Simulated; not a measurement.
# C6H9BSi: results and run times by method

C6H9BSi (SMILES BC1=C[SiH2]C(C=C)=C1) has 17 atoms, and is taken here as neutral and with spin multiplicity 1. A run at the CCSD(T)/def2-SVP level (161 basis functions) finished in 50 s, on 4 threads of an Arm Neoverse V1.

Neighbour distances include: Si–C 1.89 Å, C–C 1.34 to 1.49 Å, B–C 1.55 Å, Si–H 1.49 Å. Single points, run with an electronic-structure code. Hardware for each run: 4 threads of an Arm Neoverse V1.
- MP2 (def2-TZVPP, 385 functions; 12 frozen orbitals): 18 s; energy −547.26257 hartree, correlation energy −1.16310 hartree
- CCSD(T) (def2-SVP, 161 functions; 12 frozen orbitals): 50 s; energy −546.79445 hartree, correlation energy −1.07696 hartree

No ratio is drawn from the two times, since the runs differ in settings.

Another geometry was used too. Neighbour distances include: Si–C 1.89 Å, C–C 1.33 to 1.46 Å, B–C 1.54 Å, Si–H 1.46 Å. Single point, computed with an electronic-structure code. Settings: def2-SVP (161 functions); no search from other starts. r²SCAN-D4 took 2.5 s on 4 threads of an Arm Neoverse V1. Result: energy −547.84743 hartree.

The CCSD(T)/def2-SVP run was launched with `dft run input.yaml --threads 4 --pin off --max-ram 7830MiB --events-out events.jsonl --progress --plain --runs-dir runs`.

Times are wall-clock times, each measured once on a shared host, where other jobs can slow it. The times of the program are those of a development build of December 2026. Unless noted, its times include a search for a lower state from other starts. Results belong to these settings; their convergence is not shown here.
